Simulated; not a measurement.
# The cost of calculations on In3Ga5As5P3

The system is a periodic cell of composition In3Ga5As5P3. A run at the HSE06 level (64 atoms, 1×1×1 k mesh) needed 54 s, on one NVIDIA H100 GPU and 4 threads of an AMD EPYC 7R13 (Zen 3).

Cell: 64 atoms, space group P1, edges of 11.473 Å, angles of 90°, 23.60 Å³ per atom. Single points with forces, populations, fields on a grid and analysis of states, computed with an electronic-structure code. Settings: a 1×1×1 k mesh; no spin polarisation. Each one ran with one NVIDIA H100 GPU and 4 threads of an AMD EPYC 7R13 (Zen 3).
- r²SCAN (plane waves to 500 eV with PAW): 9.8 s; gap 0.94 eV, largest force 0.086 eV/Å
- HSE06 (plane waves to 420 eV with PAW): 54 s; gap 1.37 eV, largest force 0.115 eV/Å

No ratio is drawn from the two times, since the runs differ in settings.

The HSE06 run was launched with `dft run in.yaml --threads 4 --pin off --max-ram 42750MiB --runs-dir r --events-out ev --progress --plain --backend cuda --devices 0, --max-vram 37GiB`.

Each time is the wall time of a single run on a host shared with other jobs, which makes it rough. Other jobs may have used the GPU too. The times of the program are those of a development build of December 2026. Gaps are read on the k mesh, which can miss the band edges. The results hold for the settings shown, and need not be converged.
